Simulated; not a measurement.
Timings for Al4As4H14: PBE and PBE0

Al4As4H14 has 22 atoms, and is taken here with a charge of +1 and with spin multiplicity 2. A run at the PBE0-D4/def2-TZVP level (424 basis functions) finished in 9.0 s, on one NVIDIA H100 GPU and 2 threads of an AMD EPYC 7R13 (Zen 3). Every run below took under ten seconds.

Neighbour distances: Al–As 2.49 to 2.58 Å, As–H 1.51 Å, Al–H 1.59 Å. Single points, computed with an electronic-structure code. Settings: def2-TZVP (424 functions); unrestricted; no search from other starts; density fitting. Hardware for each run: one NVIDIA H100 GPU and 2 threads of an AMD EPYC 7R13 (Zen 3).

Method   Energy (hartree)  Wall time  Notes
PBE-D4   −9919.59678       6.0 s      started from an earlier run
PBE0-D4  −9919.95700       9.0 s

No cost ratio is given, since the runs differ in settings.

The PBE0-D4 run was launched with:
    dft run in.yaml --threads 2 --pin off --events-out ev --progress --plain --max-ram 32768MiB --backend cuda --devices 0, --max-vram 18GiB

Each time is the wall time of a single run on a shared host, where other jobs can slow it. Other jobs may have used the GPU too. The times of the program are those of a development build of December 2026. The results hold for the settings shown, and need not be converged.
